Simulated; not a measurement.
What PBE and CAM-B3LYP cost for C2H9NSi2

C2H9NSi2 has 14 atoms, and is taken here as neutral and with spin multiplicity 1. A geometry optimisation at the CAM-B3LYP-D4/6-31G* level (101 basis functions) finished in 81 s, on 2 threads of an Arm Neoverse V2.

Neighbour distances at the start include: Si–N 1.68 Å, Si–C 1.73 to 1.79 Å, Si–H 1.46 to 1.50 Å, N–H 1.02 to 1.04 Å. Geometry optimisations, run with an electronic-structure code.

Method        Basis                     Energy (hartree)  Dipole (D)  Wall time  Hardware
PBE-D4        def2-SVP (123 functions)  −714.60267        3.42        28 s       4 threads, Intel Xeon Platinum 8375C (Ice Lake)
CAM-B3LYP-D4  6-31G* (101 functions)    −715.25476        3.39        81 s       2 threads, Arm Neoverse V2

No cost ratio is given, since the runs differ in hardware and settings.

The CAM-B3LYP-D4/6-31G* run was launched with:
    dft run input.yaml --threads 2 --pin off --max-ram 3072MiB --backend cpu --events-out ev --progress --plain --runs-dir out

Times are wall-clock times, each measured once on a shared host, where other jobs can slow it. The times of the program are those of a development build of December 2026. Unless noted, its times include a search for a lower state from other starts. The results hold for the settings shown, and need not be converged.
